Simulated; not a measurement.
# BSi2H3F at 2 levels of theory: results, times and hardware

BSi2H3F (SMILES B[Si](F)=[SiH]) has 7 atoms, and is taken here as neutral and with spin multiplicity 2. A run at the r²SCAN-D4/def2-SVP level (79 basis functions) took 13 s, on 1 thread of an Arm Neoverse N1.

Neighbour distances include: Si–Si 2.26 Å, Si–F 1.67 Å, B–Si 1.91 Å, Si–H 1.51 Å. Single points, computed with an electronic-structure code. Settings: unrestricted. Each run used 1 thread of an Arm Neoverse N1.
- r²SCAN-D4 (def2-SVP, 79 functions; no search from other starts): 13 s; energy −705.00380 hartree
- HF (STO-3G, 31 functions): 1.2 s; energy −695.23754 hartree

No ratio is drawn from the two times, since the runs differ in settings.

The r²SCAN-D4/def2-SVP run was launched with `dft run input.yaml --threads 1 --pin off --max-ram 2610MiB --events-out events.jsonl --progress --plain --runs-dir runs`.

Each time is the wall time of a single run on a shared host, where other jobs can slow it. The times of the program are those of a development build of December 2026. Unless noted, its times include a search for a lower state from other starts. Results belong to these settings; their convergence is not shown here.
